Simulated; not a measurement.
The cost of calculations on C4H10

C4H10 (SMILES CCCC) has 14 atoms, and is taken here as neutral and with spin multiplicity 3, which need not be its ground state. A run at the CCSD(T)/cc-pVDZ level (106 basis functions) took 6.0 min, on 1 thread of an Arm Neoverse V2. Every run below took under ten minutes.

Neighbour distances: C–C 1.52 Å, C–H 1.09 to 1.10 Å. Single points, run with an electronic-structure code. Settings: cc-pVDZ (106 functions); unrestricted. Each one ran with 1 thread of an Arm Neoverse V2.

Method    Energy (hartree)  Correlation energy (hartree)  Wall time  Notes
BLYP      −158.01562        –                             69 s
PBE       −157.89637        –                             72 s
r²SCAN    −158.01587        –                             2.9 min
HF        −156.94293        –                             25 s
B3LYP     −158.12076        –                             2.5 min
HSE06     −157.90355        –                             3.9 min
ωB97M-V   −157.97750        –                             6.4 min
PBE-QIDH  −157.82632        –                             38 s       4 frozen orbitals
MP2       −157.51755        −0.57653                      28 s       4 frozen orbitals
RPA@PBE   −157.93142        −1.06102                      1.8 min    4 frozen orbitals
CCSD(T)   −157.60806        −0.66704                      6.0 min    4 frozen orbitals

No ratio to PBE is drawn for the higher levels, because of different settings or searches for a lower state. Some correlated runs don't start from the lowest Hartree–Fock determinant. MP2 gives 86 % of the correlation energy of CCSD(T). The T1 diagnostic reaches 0.051, so coupled cluster is less dependable here than usual.

The CCSD(T) run was launched with:
    dft run job.yaml --threads 1 --pin off --max-ram 3480MiB --events-out events.jsonl --progress --plain --runs-dir runs

Each time is the wall time of a single run on a host shared with other jobs, which makes it rough. The times of the program are those of a development build of December 2026. Unless noted, its times include a search for a lower state from other starts. The results hold for the settings shown, and need not be converged.
